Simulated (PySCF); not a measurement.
# Timings for C6H9FO2: PW91 and PBE0

C6H9FO2 (SMILES O=CC1(F)CCOCC1) has 18 atoms, and is taken here as neutral and with spin multiplicity 1. An NMR calculation at the PBE0/pcSseg-1 level (198 basis functions) took 55 s in PySCF, on 1 thread of an Arm Neoverse N1.

Neighbour distances: C–F 1.39 Å, C–O 1.20 to 1.41 Å, C–C 1.51 to 1.54 Å, C–H 1.09 to 1.11 Å. NMR calculations, run with PySCF 2.14.0 (with in-house routines). Settings: density fitting. Hardware for each run: 1 thread of an Arm Neoverse N1.

| Method | Basis | Mean C shielding (ppm) | Mean H shielding (ppm) | HOMO–LUMO gap (eV) | Wall time | Notes |
| --- | --- | --- | --- | --- | --- | --- |
| PW91 | IGLO-II (252 functions) | 95.2 | 28.14 | 3.50 | 88 s |  |
| PBE0 | pcSseg-1 (198 functions) | 99.5 | 27.78 | 6.36 | 55 s | continuum solvent, acetonitrile; also field gradients |

No ratio is drawn from the two times, since the runs differ in settings.

Each time is the wall time of a single run on a host shared with other jobs, which makes it rough. Results belong to these settings; their convergence is not shown here.
